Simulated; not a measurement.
# What PBE and MP2 cost for Ga2Se3

Ga2Se3 has 5 atoms, and is taken here as neutral and with spin multiplicity 5, which need not be its ground state. A run at the MP2/def2-TZVP level (240 basis functions) finished in 31 s, on 4 threads of an Arm Neoverse V1, building on an earlier run.

Neighbour distances: Ga–Se 2.41 to 2.52 Å, Ga–Ga 3.03 Å. Single points, run with an electronic-structure code. Settings: unrestricted; no search from other starts. Each one ran with 4 threads of an Arm Neoverse V1.
- PBE-D4 (def2-TZVP, 240 functions; started from an earlier run): 9.5 s; energy −11052.82330 hartree
- r²SCAN-D4 (def2-TZVP, 240 functions; started from an earlier run): 22 s; energy −11054.41627 hartree
- HF (STO-3G, 90 functions): 19 s; energy −10922.79289 hartree
- HSE06-D4 (def2-TZVP, 240 functions; started from an earlier run): 22 s; energy −11053.12617 hartree
- PBE0-D4 (def2-TZVP, 240 functions; started from an earlier run): 22 s; energy −11053.11592 hartree
- MP2 (def2-TZVP, 240 functions; 45 frozen orbitals; started from an earlier run): 31 s; energy −11047.30981 hartree, correlation energy −1.17580 hartree

No ratio to PBE-D4/def2-TZVP is drawn for the higher levels, because of a start from an earlier run. ⟨S²⟩ of the unrestricted determinant reaches 6.21, against 6.00 for a pure spin state.

The MP2/def2-TZVP run was launched with `dft run in.yaml --threads 4 --pin off --events-out ev --progress --plain --max-ram 4787MiB`.

Times are wall-clock times, each measured once on a host shared with other jobs, which makes it rough. The times of the program are those of a development build of December 2026. Results belong to these settings; their convergence is not shown here.
